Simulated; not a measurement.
Timings for ZrSnSe: PBEsol and r²SCAN

The system is a crystal of composition ZrSnSe. A relaxation of cell and atoms at the r²SCAN level (6 atoms, 10×10×4 k mesh) finished in 5.4 min, on 1 thread of an Intel Xeon at 2.7 GHz.

Starting cell: 6 atoms, space group P4/nmm, edges of 3.844, 3.844 and 8.538 Å, angles of 90°, 21.03 Å³ per atom. Relaxation of cell and atoms, run with an electronic-structure code. Settings: plane waves to 500 eV with PAW; a 10×10×4 k mesh; no spin polarisation. r²SCAN took 5.4 min on 1 thread of an Intel Xeon at 2.7 GHz. Result: relaxed volume 22.09 Å³/atom, no gap.

Starting cell: 6 atoms, space group P4/nmm, edges of 3.805, 3.805 and 8.450 Å, angles of 90°, 20.39 Å³ per atom. Relaxation of cell and atoms, computed with an electronic-structure code. Settings: plane waves to 420 eV with PAW; a 10×10×4 k mesh; no spin polarisation. PBEsol took 3.0 min on 1 thread of an Arm Neoverse V2. Result: relaxed volume 21.39 Å³/atom, no gap.

The r²SCAN run was launched with:
    dft run input.yaml --threads 1 --pin off --max-ram 2560MiB --backend cpu --events-out ev --progress --plain --runs-dir out

Each time is the wall time of a single run on a host shared with other jobs, which makes it rough. The program was a development build of December 2026, and later builds may differ in speed. The results hold for the settings shown, and need not be converged.
